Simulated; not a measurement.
How long does HSE06 take for Ti2AlN?

The system is a crystal of composition Ti2AlN. A run at the HSE06 level (8 atoms, 9×9×2 k mesh) took 9.7 min, on 8 threads of an Intel Xeon Platinum 8375C (Ice Lake).

Starting cell: 8 atoms, space group P6_3/mmc, edges of 2.980, 2.980 and 13.624 Å, angles of 90°, 90° and 120°, 13.10 Å³ per atom. Relaxations of cell and atoms, computed with an electronic-structure code. Settings: no spin polarisation.

Method  Basis        k mesh   Relaxed volume (Å³/atom)  Gap (eV)  Wall time  Hardware
PBE     PAW, 420 eV  12×12×4  13.24                     none      73 s       2 threads, Intel Xeon at 2.5 GHz (Skylake/Cascade Lake)
PBEsol  PAW, 420 eV  12×12×4  12.88                     none      79 s       2 threads, Intel Xeon at 2.5 GHz (Skylake/Cascade Lake)
r²SCAN  PAW, 500 eV  12×12×4  13.07                     none      2.2 min    2 threads, Intel Xeon at 2.5 GHz (Skylake/Cascade Lake)
r²SCAN  PAW, 500 eV  15×15×4  13.06                     none      2.0 min    1 thread, Arm Neoverse V2

No ratio to PBE is drawn for r²SCAN (12×12×4 mesh) or r²SCAN (15×15×4 mesh), since the runs differ in hardware or settings.

Another cell: 8 atoms, space group P6_3/mmc, edges of 2.994, 2.994 and 13.637 Å, angles of 90°, 90° and 120°, 13.23 Å³ per atom. Single points with forces, stress, bands on a path, DOS, populations and fields on a grid, run with an electronic-structure code. Settings: plane waves to 420 eV with PAW; no spin polarisation.

Method  k mesh   Gap (eV)  Pressure (GPa)  Largest force (eV/Å)  Wall time  Hardware                                         Notes
PBE     15×15×4  none      0.0             0.000                 50 s       4 threads, Intel Xeon at 2.7 GHz                 also Bader charges
HSE06   9×9×2    none      −4.7            0.119                 9.7 min    8 threads, Intel Xeon Platinum 8375C (Ice Lake)

No cost ratio is given, since the runs differ in hardware and settings.

The HSE06 run was launched with:
    dft run input.yaml --threads 8 --pin off --max-ram 22528MiB --backend cpu --events-out ev --progress --plain --runs-dir out

Each time is the wall time of a single run on a host shared with other jobs, which makes it rough. The times of the program are those of a development build of December 2026. The results hold for the settings shown, and need not be converged.
